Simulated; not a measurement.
The cost of calculations on CaSi17N23

The system is a supercell of composition CaSi17N23 with a charge of +1 per cell. A run at the HSE06 level (41 atoms, 1×1×1 shifted k mesh) needed 10 s, on 8 threads of an Intel Xeon 6975P-C (Granite Rapids), building on an earlier run.

Cell: 41 atoms, edges of 7.663, 7.663 and 8.778 Å, angles of 90°, 90° and 120°, 10.89 Å³ per atom. Single points with forces, computed with an electronic-structure code. Settings: no spin polarisation. Hardware for each run: 8 threads of an Intel Xeon 6975P-C (Granite Rapids).

Method  Basis                         k mesh         Gap (eV)  Largest force (eV/Å)  Wall time  Notes
PBE     PAW (an earlier set), 420 eV  2×2×2 shifted  3.20      0.232                 3.3 s      started from an earlier run; also populations and analysis of states
r²SCAN  PAW (an earlier set), 500 eV  1×1×1 shifted  3.87      0.384                 2.4 s
HSE06   PAW (an earlier set), 420 eV  1×1×1 shifted  4.79      0.444                 10 s       started from an earlier run; also populations and analysis of states

No ratio to PBE is drawn for r²SCAN or HSE06, since the runs differ in settings.

The HSE06 run was launched with:
    dft run input.yaml --threads 8 --pin off --max-ram 18841MiB --backend cpu --events-out ev --progress --plain --runs-dir out

Each time is the wall time of a single run on a host shared with other jobs, which makes it rough. The program was a development build of December 2026, and later builds may differ in speed. Gaps lie between the cell's highest filled and lowest empty level on the k mesh. The 1×1×1 mesh is coarse, and a denser one would cost more. The results hold for the settings shown, and need not be converged.
